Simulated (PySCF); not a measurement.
# The cost of calculations on C6H6BCl

C6H6BCl (SMILES Bc1ccc(Cl)cc1) has 14 atoms, and is taken here as neutral and with spin multiplicity 1. An NMR calculation at the PBE0/pcSseg-1 level (173 basis functions) took 21 s in PySCF, on 1 thread of an Arm Neoverse V1. Every run below took under a minute.

Neighbour distances include: C–Cl 1.73 Å, C–C 1.38 to 1.40 Å, B–C 1.55 Å, C–H 1.08 Å. NMR calculations, computed with PySCF 2.14.0 (with in-house routines). Settings: pcSseg-1 (173 functions); density fitting. Each one ran with 1 thread of an Arm Neoverse V1.

| Method | Mean C shielding (ppm) | Mean H shielding (ppm) | HOMO–LUMO gap (eV) | Wall time | Notes |
| --- | --- | --- | --- | --- | --- |
| BLYP | 33.3 | 24.27 | 3.54 | 26 s | also field gradients and a triplet excitation |
| PBE0 | 41.7 | 23.93 | 5.37 | 21 s |  |

No cost ratio is given, since the runs differ in settings.

Each time is the wall time of a single run on a host shared with other jobs, which makes it rough. The results hold for the settings shown, and need not be converged.
